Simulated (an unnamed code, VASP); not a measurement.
# The cost of calculations on Cd4TeSe3

The system is a crystal of composition Cd4TeSe3. A run at the HSE06 level (8 atoms, 4×2×2 k mesh) finished in 2.4 min in the unnamed code, on 4 threads of an Intel Xeon 6975P-C (Granite Rapids).

Cell: 8 atoms, space group Pmm2, edges of 4.417, 8.833 and 6.222 Å, angles of 90°, 30.35 Å³ per atom. Single points with forces, stress and bands on a path, run with the unnamed code. Settings: no spin polarisation. Each one ran with 4 threads of an Intel Xeon 6975P-C (Granite Rapids).
- PBE (plane waves to 420 eV with PAW; 6×4×4 mesh; also fields on a grid): 28 s; gap 0.38 eV, pressure 1.3 GPa, largest force 0.019 eV/Å
- r²SCAN (plane waves to 500 eV with PAW; 6×4×4 mesh; also fields on a grid): 26 s; gap 0.85 eV, pressure 0.0 GPa, largest force 0.001 eV/Å
- HSE06 (plane waves to 420 eV with PAW; 4×2×2 mesh): 2.4 min; gap 1.26 eV, pressure 0.2 GPa, largest force 0.025 eV/Å
- PBE0 (plane waves to 420 eV with PAW; 4×2×2 mesh): 2.4 min; gap 1.88 eV, pressure 0.1 GPa, largest force 0.026 eV/Å

No ratio to PBE is drawn for r²SCAN, HSE06 or PBE0, since the runs differ in settings.

Starting cell: 8 atoms, space group Pmm2, edges of 4.380, 8.791 and 6.142 Å, angles of 90°, 29.56 Å³ per atom. Relaxation of cell and atoms, run with VASP 6.6.1. Settings: plane waves to 550 eV with PAW (Cd, Se, Te); a 6×4×4 k mesh; no spin polarisation; r²SCAN+rVV10 with 1 MPI rank on an Intel Xeon (Emerald Rapids). Result: relaxed volume 30.02 Å³/atom, gap 0.82 eV.

The HSE06 run was launched with `dft run input.yaml --threads 4 --pin off --max-ram 5529MiB --backend cpu --events-out ev --progress --plain --runs-dir out`.

Times are wall-clock times, each measured once on a shared host, where other jobs can slow it. The times of the unnamed code are those of a development build of December 2026. Gaps are read on the k mesh, which can miss the band edges. The results hold for the settings shown, and need not be converged.
